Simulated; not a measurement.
# CH4GeSn at 2 levels of theory: results, times and hardware

CH4GeSn has 7 atoms, and is taken here as neutral and with spin multiplicity 1. A run at the CCSD(T)/def2-TZVP level (153 basis functions) needed 38 s, on 2 threads of an Intel Xeon at 2.7 GHz.

Neighbour distances include: Sn–Ge 2.78 Å, Sn–C 2.22 Å, Ge–C 2.03 Å, Sn–H 2.10 Å. Single points, computed with an electronic-structure code. Settings: core potential. Each run used 2 threads of an Intel Xeon at 2.7 GHz.

| Method | Basis | Energy (hartree) | Correlation energy (hartree) | HOMO–LUMO gap (eV) | Dipole (D) | Wall time | Notes |
| --- | --- | --- | --- | --- | --- | --- | --- |
| PBE0 | def2-TZVPD (183 functions) | −2331.49683 | – | 3.78 | 1.57 | 5.7 s | also forces |
| CCSD(T) | def2-TZVP (153 functions) | −2329.65441 | −0.77535 | – | – | 38 s | 14 frozen orbitals |

No cost ratio is given, since the runs differ in settings.

The CCSD(T)/def2-TZVP run was launched with `dft run input.yaml --threads 2 --pin off --max-ram 4350MiB --events-out events.jsonl --progress --plain --runs-dir runs`.

Times are wall-clock times, each measured once on a shared host, where other jobs can slow it. The times of the program are those of a development build of December 2026. Unless noted, its times include a search for a lower state from other starts. Results belong to these settings; their convergence is not shown here.
